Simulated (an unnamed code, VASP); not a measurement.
# What r²SCAN cost for Cu19Si

The system is a slab of composition Cu19Si. A relaxation of the atoms at the r²SCAN+rVV10 level (20 atoms, 6×6×1 k mesh) took 3.9 min in the unnamed code, on 4 threads of an Intel Xeon Platinum 8488C (Sapphire Rapids).

Starting cell: 20 atoms, edges of 5.040, 5.040 and 20.230 Å, angles of 90°, 90° and 120°. Relaxation of the atoms, computed with the unnamed code. Settings: plane waves to 500 eV with PAW (an earlier set); a 6×6×1 k mesh; no spin polarisation. r²SCAN+rVV10 took 3.9 min on 4 threads of an Intel Xeon Platinum 8488C (Sapphire Rapids). Result: no gap.

Another structure of this composition, at the start: 20 atoms, edges of 5.132, 5.132 and 20.381 Å, angles of 90°, 90° and 120°. Relaxation of the atoms, computed with VASP 6.6.1. Settings: plane waves to 520 eV with PAW (Cu, Si); a 6×6×1 k mesh; no spin polarisation; PBE. Result: no gap.

The r²SCAN+rVV10 run was launched with `dft run input.yaml --threads 4 --pin off --max-ram 10240MiB --backend cpu --events-out ev --progress --plain --runs-dir out`.

Times are wall-clock times, each measured once on a host shared with other jobs, which makes it rough. The times of the unnamed code are those of a development build of December 2026. The results hold for the settings shown, and need not be converged.
